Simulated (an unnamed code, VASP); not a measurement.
# Zr2As: results and run times by method

The system is a crystal of composition Zr2As. A relaxation of cell and atoms at the r²SCAN level (6 atoms, 4×4×6 k mesh) needed 1.8 min in the unnamed code, on 1 thread of an Intel Xeon at 2.7 GHz.

Starting cell: 6 atoms, space group P4_2/mnm, edges of 5.734, 5.734 and 3.499 Å, angles of 90°, 19.17 Å³ per atom. Relaxation of cell and atoms, run with the unnamed code. Settings: plane waves to 500 eV with PAW; a 4×4×6 k mesh; no spin polarisation. r²SCAN took 1.8 min on 1 thread of an Intel Xeon at 2.7 GHz. Result: relaxed volume 24.04 Å³/atom, no gap.

Starting cell: 6 atoms, space group P4_2/mnm, edges of 6.110, 6.110 and 3.759 Å, angles of 90°, 23.38 Å³ per atom. Relaxation of cell and atoms, run with VASP 6.6.1. Settings: plane waves to 600 eV with PAW (As, Zr_sv); a 6×6×10 k mesh; no spin polarisation; PBEsol; 1 MPI rank on an Intel Xeon. Result: relaxed volume 23.44 Å³/atom, no gap.

The r²SCAN run was launched with `dft run input.yaml --threads 1 --pin off --max-ram 2560MiB --backend cpu --events-out ev --progress --plain --runs-dir out`.

Times are wall-clock times, each measured once on a shared host, where other jobs can slow it. The unnamed code was a development build of December 2026, and later builds may differ in speed. Results belong to these settings; their convergence is not shown here.
